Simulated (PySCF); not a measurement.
# The cost of calculations on C4H5O2

C4H5O2 (SMILES C=CCC(=O)[O-]) has 11 atoms, and is taken here with a charge of −1 and with spin multiplicity 1. An NMR calculation at the PBE0/pcSseg-1 level (127 basis functions) took 9.7 s in PySCF, on 1 thread of an Arm Neoverse V1. Every run below took under a minute.

Neighbour distances: C–O 1.23 Å, C–C 1.33 to 1.63 Å, C–H 1.08 to 1.09 Å. NMR calculations, computed with PySCF 2.14.0 (with in-house routines). Settings: density fitting. Hardware for each run: 1 thread of an Arm Neoverse V1.
- PBE0 (pcSseg-1, 127 functions; also field gradients): 9.7 s; mean C shielding 66.2 ppm, mean H shielding 27.57 ppm, HOMO–LUMO gap 5.63 eV
- X3LYP (pcJ-1, 212 functions; also field gradients): 18 s; mean C shielding 60.5 ppm, mean H shielding 27.82 ppm, HOMO–LUMO gap 5.33 eV
- ωB97X-D (pcSseg-1, 127 functions): 13 s; mean C shielding 65.2 ppm, mean H shielding 27.71 ppm, HOMO–LUMO gap 9.23 eV

No ratio to PBE0/pcSseg-1 is drawn for X3LYP/pcJ-1 or ωB97X-D/pcSseg-1, since the runs differ in settings.

Times are wall-clock times, each measured once on a host shared with other jobs, which makes it rough. Results belong to these settings; their convergence is not shown here.
